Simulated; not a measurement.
# C15H18Cl3CrO6 at 6 levels of theory: results, times and hardware

C15H18Cl3CrO6 has 43 atoms, and is taken here with a charge of +1 and with spin multiplicity 3, which need not be its ground state. A run at the PBE0-D4/def2-TZVP level (915 basis functions) took 19 s, on one NVIDIA H100 GPU and 2 threads of an AMD EPYC 7R13 (Zen 3).

Neighbour distances include: Cr–O 1.95 Å, C–Cl 1.76 Å, C–O 1.28 Å, C–C 1.42 to 1.51 Å. Single points, run with an electronic-structure code. Settings: def2-TZVP (915 functions); unrestricted; no search from other starts; density fitting. Each run used one NVIDIA H100 GPU and 2 threads of an AMD EPYC 7R13 (Zen 3).
- PBE-D4 (started from an earlier run): 15 s; energy −3457.33472 hartree
- B97M-V (started from an earlier run): 24 s; energy −3458.57049 hartree
- r²SCAN-D4 (started from an earlier run): 18 s; energy −3458.64176 hartree
- HF (started from an earlier run): 18 s; energy −3449.85749 hartree
- BHLYP-D4 (started from an earlier run): 20 s; energy −3458.64934 hartree
- PBE0-D4: 19 s; energy −3457.44395 hartree

No ratio to PBE-D4 is drawn for the higher levels, because of different settings or a start from an earlier run. ⟨S²⟩ of the unrestricted determinant reaches 3.23, against 2.00 for a pure spin state.

The PBE0-D4 run was launched with `dft run in.yaml --threads 2 --pin off --events-out ev --progress --plain --max-ram 32768MiB --backend cuda --devices 0, --max-vram 18GiB`.

Each time is the wall time of a single run on a host shared with other jobs, which makes it rough. Other jobs may have used the GPU too. The program was a development build of December 2026, and later builds may differ in speed. Results belong to these settings; their convergence is not shown here.
